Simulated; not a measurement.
# How long does r²SCAN take for SrRh3?

The system is a crystal of composition SrRh3. A run at the r²SCAN level (4 atoms, 8×8×8 k mesh) needed 7.0 s, on 2 threads of an Arm Neoverse V2.

Cell: 4 atoms, space group Pm-3m, edges of 4.133 Å, angles of 90°, 17.65 Å³ per atom. Single points with forces, stress and populations, run with an electronic-structure code. Settings: an 8×8×8 k mesh; no spin polarisation. Hardware for each run: 2 threads of an Arm Neoverse V2.

| Method | Basis | Gap (eV) | Pressure (GPa) | Wall time | Notes |
| --- | --- | --- | --- | --- | --- |
| LDA | PAW, 420 eV | none | −10.7 | 2.6 s |  |
| PBEsol | PAW, 420 eV | none | −6.8 | 2.6 s |  |
| r²SCAN | PAW, 500 eV | none | −3.0 | 7.0 s | also fields on a grid |

No ratio to LDA is drawn for r²SCAN, since the runs differ in settings.

The r²SCAN run was launched with `dft run input.yaml --threads 2 --pin off --max-ram 2662MiB --backend cpu --events-out ev --progress --plain --runs-dir out`.

Each time is the wall time of a single run on a host shared with other jobs, which makes it rough. The times of the program are those of a development build of December 2026. The results hold for the settings shown, and need not be converged.
